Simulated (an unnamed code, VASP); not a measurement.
# LiPd2Cu at 2 levels of theory: results, times and hardware

The system is a crystal of composition LiPd2Cu. A relaxation of cell and atoms at the r²SCAN level (4 atoms, 14×14×14 k mesh) finished in 61 s in the unnamed code, on 1 thread of an Intel Xeon Platinum 8488C (Sapphire Rapids).

Starting cell: 4 atoms, space group Fm-3m, edges of 4.250 Å, angles of 60°, 13.57 Å³ per atom. Relaxation of cell and atoms, computed with the unnamed code. Settings: plane waves to 500 eV with PAW; a 14×14×14 k mesh; no spin polarisation. r²SCAN took 61 s on 1 thread of an Intel Xeon Platinum 8488C (Sapphire Rapids). Result: relaxed volume 13.12 Å³/atom, no gap.

The cell is the same as at the start above. Single point, computed with VASP 6.6.1. Settings: plane waves to 750 eV with PAW (Cu, Li_sv, Pd); a 6×6×6 k mesh; no spin polarisation; PBE with 1 MPI rank on an Intel Xeon Platinum 8375C (Ice Lake). Result: no gap, pressure 0.0 GPa.

The r²SCAN run was launched with `dft run input.yaml --threads 1 --pin off --max-ram 2560MiB --backend cpu --events-out ev --progress --plain --runs-dir out`.

Each time is the wall time of a single run on a host shared with other jobs, which makes it rough. The unnamed code was a development build of December 2026, and later builds may differ in speed. Results belong to these settings; their convergence is not shown here.
